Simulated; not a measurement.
# How long does HSE06 take for BeGa32N32?

The system is a supercell of composition BeGa32N32 with a charge of +1 per cell. A run at the HSE06 level (65 atoms, 1×1×1 shifted k mesh) finished in 50 s, on one NVIDIA GB300 GPU and 8 threads of an Arm Neoverse V2. Every run below took under a minute.

Cell: 65 atoms, edges of 8.996 Å, angles of 90°, 11.20 Å³ per atom. Single point with forces, populations and analysis of states, run with an electronic-structure code. Settings: plane waves to 420 eV with PAW; a 1×1×1 shifted k mesh; spin-polarised; symmetry off. HSE06 took 50 s on one NVIDIA GB300 GPU and 8 threads of an Arm Neoverse V2. Result: gap 0.47 eV, largest force 0.313 eV/Å, net moment 1.00 μB.

At one k point in this cell, the results of HSE06 may be off.

Starting cell: 65 atoms, edges of 8.996 Å, angles of 90°, 11.20 Å³ per atom. Its atoms' positions may differ from those above. Relaxation of the atoms, computed with an electronic-structure code. Further output: populations. Settings: plane waves to 420 eV with PAW; a 1×1×1 shifted k mesh; spin-polarised; symmetry off. PBEsol took 11 s on one NVIDIA GB300 GPU and 8 threads of an Arm Neoverse V2. Result: gap 0.07 eV, net moment 0.94 μB.

The HSE06 run was launched with `dft run in.yaml --threads 8 --pin off --max-ram 118750MiB --runs-dir r --events-out ev --progress --plain --backend cuda --devices 0,`.

Times are wall-clock times, each measured once on a shared host, where other jobs can slow it. Other jobs may have used the GPU too. The program was a development build of December 2026, and later builds may differ in speed. With spin, its times can include a search for a lower state. Gaps lie between the cell's highest filled and lowest empty level on the k mesh. The 1×1×1 mesh is coarse, and a denser one would cost more. The results hold for the settings shown, and need not be converged.
